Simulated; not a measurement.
# SrLa15O23 at 4 levels of theory: results, times and hardware

The system is a supercell of composition SrLa15O23 with a charge of +1 per cell. A run at the HSE06 level (39 atoms, 1×1×1 shifted k mesh) needed 92 s, on 8 threads of an Intel Xeon Platinum 8175M (Skylake), building on an earlier run. Every run below took under five minutes.

Cell: 39 atoms, edges of 7.881, 7.881 and 12.376 Å, angles of 90°, 90° and 120°, 17.07 Å³ per atom. Single points with forces, computed with an electronic-structure code. Settings: a 1×1×1 shifted k mesh; no spin polarisation. Each run used 8 threads of an Intel Xeon Platinum 8175M (Skylake).

| Method | Basis | Gap (eV) | Largest force (eV/Å) | Wall time | Notes |
| --- | --- | --- | --- | --- | --- |
| LDA | PAW (an earlier set), 420 eV | 3.43 | 0.252 | 7.5 s |  |
| PBE | PAW (an earlier set), 550 eV | 3.58 | 0.031 | 9.0 s |  |
| r²SCAN | PAW (an earlier set), 500 eV | 3.88 | 0.068 | 11 s |  |
| HSE06 | PAW (an earlier set), 420 eV | 4.91 | 0.195 | 92 s | started from an earlier run; also populations and analysis of states |

No ratio to PBE is drawn for r²SCAN or HSE06, since the runs differ in settings. From LDA to HSE06 the gap goes from 3.43 to 4.91 eV.

The HSE06 run was launched with `dft run input.yaml --threads 8 --pin off --max-ram 19783MiB --backend cpu --events-out ev --progress --plain --runs-dir out`.

Each time is the wall time of a single run on a host shared with other jobs, which makes it rough. The program was a development build of December 2026, and later builds may differ in speed. Gaps lie between the cell's highest filled and lowest empty level on the k mesh. The 1×1×1 mesh is coarse, and a denser one would cost more. The results hold for the settings shown, and need not be converged.
